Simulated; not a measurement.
# How long does MP2 take for C2H6MoO4?

C2H6MoO4 (SMILES C[O][Mo](=[O])(=[O])[O]C) has 13 atoms, and is taken here as neutral and with spin multiplicity 3, which need not be its ground state. A run at the MP2/def2-SVPD level (214 basis functions) finished in 5.8 min, on 2 threads of an AMD EPYC 7R13 (Zen 3). Every run below took under ten minutes.

Neighbour distances: Mo–O 1.68 to 1.85 Å, C–O 1.41 Å, C–H 1.09 Å. Single points with forces, computed with an electronic-structure code. Settings: def2-SVPD (214 functions); core potential. Hardware for each run: 2 threads of an AMD EPYC 7R13 (Zen 3).
- PBE (restricted open-shell): 4.1 min; energy −448.27174 hartree, dipole 2.88 D
- MP2 (6 frozen orbitals; unrestricted): 5.8 min; energy −447.29312 hartree, correlation energy −1.41183 hartree

No cost ratio is given, since the runs differ in settings. ⟨S²⟩ of the unrestricted determinant reaches 2.29, against 2.00 for a pure spin state.

The MP2 run was launched with `dft run in.yaml --threads 2 --pin off --events-out ev --progress --plain --max-ram 32768MiB --backend cpu`.

Times are wall-clock times, each measured once on a host shared with other jobs, which makes it rough. The times of the program are those of a development build of December 2026. Unless noted, its times include a search for a lower state from other starts. The results hold for the settings shown, and need not be converged.
